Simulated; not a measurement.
# C4H12B4 at 3 levels of theory: results, times and hardware

C4H12B4 has 20 atoms, and is taken here with a charge of +1 and with spin multiplicity 2. A run at the CCSD(T)/def2-SVP level (172 basis functions) needed 15 s, on one NVIDIA H100 GPU and 2 threads of an AMD EPYC 7R13 (Zen 3), building on an earlier run.

Neighbour distances include: C–C 1.43 to 1.54 Å, B–C 1.54 to 1.74 Å, B–B 1.75 to 1.80 Å, C–H 1.10 to 1.11 Å. Single points, run with an electronic-structure code. Settings: unrestricted; no search from other starts. Each run used one NVIDIA H100 GPU and 2 threads of an AMD EPYC 7R13 (Zen 3).

| Method | Basis | Energy (hartree) | Correlation energy (hartree) | Wall time | Notes |
| --- | --- | --- | --- | --- | --- |
| PBE-D4 | def2-TZVP (320 functions) | −258.43421 | – | 17 s | started from an earlier run |
| PBE0-D4 | def2-TZVP (320 functions) | −258.48612 | – | 16 s |  |
| CCSD(T) | def2-SVP (172 functions) | −257.71269 | −1.04339 | 15 s | 8 frozen orbitals; started from an earlier run |

No ratio to PBE-D4/def2-TZVP is drawn for PBE0-D4/def2-TZVP or CCSD(T)/def2-SVP, since the runs differ in settings. A busy host probably lengthened the runs of PBE-D4/def2-TZVP, PBE0-D4/def2-TZVP and CCSD(T)/def2-SVP.

The CCSD(T)/def2-SVP run was launched with `dft run in.yaml --threads 2 --pin off --events-out ev --progress --plain --max-ram 32768MiB --backend cuda --devices 0, --max-vram 18GiB`.

Each time is the wall time of a single run on a shared host, where other jobs can slow it. Other jobs may have used the GPU too. The times of the program are those of a development build of December 2026. Results belong to these settings; their convergence is not shown here.
